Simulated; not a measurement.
In31As33: results and run times by method

The system is a supercell of composition In31As33. A run at the HSE06 level (64 atoms, 1×1×1 shifted k mesh) finished in 54 s, on one NVIDIA GB200 GPU and 8 threads of an Arm Neoverse V2. Every run below took under a minute.

Cell: 64 atoms, edges of 12.175 Å, angles of 90°, 28.20 Å³ per atom. Single point with forces, populations and analysis of states, computed with an electronic-structure code. Settings: plane waves to 420 eV with PAW; a 1×1×1 shifted k mesh; no spin polarisation; symmetry off. HSE06 took 54 s on one NVIDIA GB200 GPU and 8 threads of an Arm Neoverse V2. Result: largest force 0.110 eV/Å.

At one k point in this cell, the results of HSE06 may be off.

Starting cell: 64 atoms, edges of 12.175 Å, angles of 90°, 28.20 Å³ per atom. Its atoms' positions may differ from those above. Relaxation of the atoms, computed with an electronic-structure code. Further output: populations. Settings: plane waves to 420 eV with PAW; a 1×1×1 shifted k mesh; no spin polarisation; symmetry off. PBEsol took 6.6 s on one NVIDIA GB200 GPU and 8 threads of an Arm Neoverse V2. Result: gap 0.82 eV.

The HSE06 run was launched with:
    dft run in.yaml --threads 8 --pin off --max-ram 118750MiB --runs-dir r --events-out ev --progress --plain --backend cuda --devices 0, --max-vram 170GiB

Each time is the wall time of a single run on a shared host, where other jobs can slow it. Other jobs may have used the GPU too. The times of the program are those of a development build of December 2026. Gaps lie between the cell's highest filled and lowest empty level on the k mesh. Results belong to these settings; their convergence is not shown here.
